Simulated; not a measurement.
# C4H4ClFO2: results and run times by method

C4H4ClFO2 (SMILES O=C(O)C=C(F)CCl) has 12 atoms, and is taken here as neutral and with spin multiplicity 1. A run at the CCSD(T)/def2-SVP level (136 basis functions) finished in 26 s, on 4 threads of an Arm Neoverse V1.

Neighbour distances include: C–Cl 1.79 Å, C–F 1.33 Å, C–O 1.21 to 1.35 Å, C–C 1.34 to 1.50 Å. Single points, run with an electronic-structure code. Hardware for each run: 4 threads of an Arm Neoverse V1.
- MP2 (def2-TZVPP, 315 functions; 12 frozen orbitals): 7.5 s; energy −864.17061 hartree, correlation energy −1.53275 hartree
- CCSD(T) (def2-SVP, 136 functions; 12 frozen orbitals): 26 s; energy −863.28173 hartree, correlation energy −1.28479 hartree

No cost ratio is given, since the runs differ in settings.

Another geometry was used too. Neighbour distances include: C–Cl 1.77 Å, C–F 1.34 Å, C–O 1.20 to 1.34 Å, C–C 1.33 to 1.50 Å. Single point, run with an electronic-structure code. Settings: def2-SVP (136 functions); no search from other starts. r²SCAN-D4 took 1.5 s on 4 threads of an Arm Neoverse V1. Result: energy −864.63597 hartree.

The CCSD(T)/def2-SVP run was launched with `dft run input.yaml --threads 4 --pin off --max-ram 7830MiB --events-out events.jsonl --progress --plain --runs-dir runs`.

Each time is the wall time of a single run on a host shared with other jobs, which makes it rough. The times of the program are those of a development build of December 2026. Unless noted, its times include a search for a lower state from other starts. Results belong to these settings; their convergence is not shown here.
